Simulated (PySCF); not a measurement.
# What PBE and ωB97X cost for NaSiF4

NaSiF4 has 6 atoms, and is taken here with a charge of +1 and with spin multiplicity 1. A run at the ωB97X-D3(BJ)/def2-TZVP level (193 basis functions) took 6.1 s in PySCF, on 1 thread of an Arm Neoverse V1. Every run below took under a minute.

Neighbour distances: Si–F 1.57 to 1.64 Å, Na–F 2.17 Å. Single points, computed with PySCF 2.14.0 (with in-house routines). Settings: density fitting. Each run used 1 thread of an Arm Neoverse V1.

| Method | Basis | Energy (hartree) | HOMO–LUMO gap (eV) | Wall time |
| --- | --- | --- | --- | --- |
| PBE-D3(BJ) | def2-TZVP (193 functions) | −850.79332 | 7.81 | 11 s |
| BHandHLYP | def2-SVPD (134 functions) | −850.63482 | 13.24 | 4.7 s |
| ωB97X-D3(BJ) | def2-TZVP (193 functions) | −851.48365 | 14.61 | 6.1 s |

With matching settings and hardware, ωB97X-D3(BJ)/def2-TZVP took about 0.54 times as long as PBE-D3(BJ)/def2-TZVP. A ratio under one can come from fewer iterations or a quieter host. No ratio to PBE-D3(BJ)/def2-TZVP is drawn for BHandHLYP/def2-SVPD, since the runs differ in settings.

Times are wall-clock times, each measured once on a host shared with other jobs, which makes it rough. The results hold for the settings shown, and need not be converged.
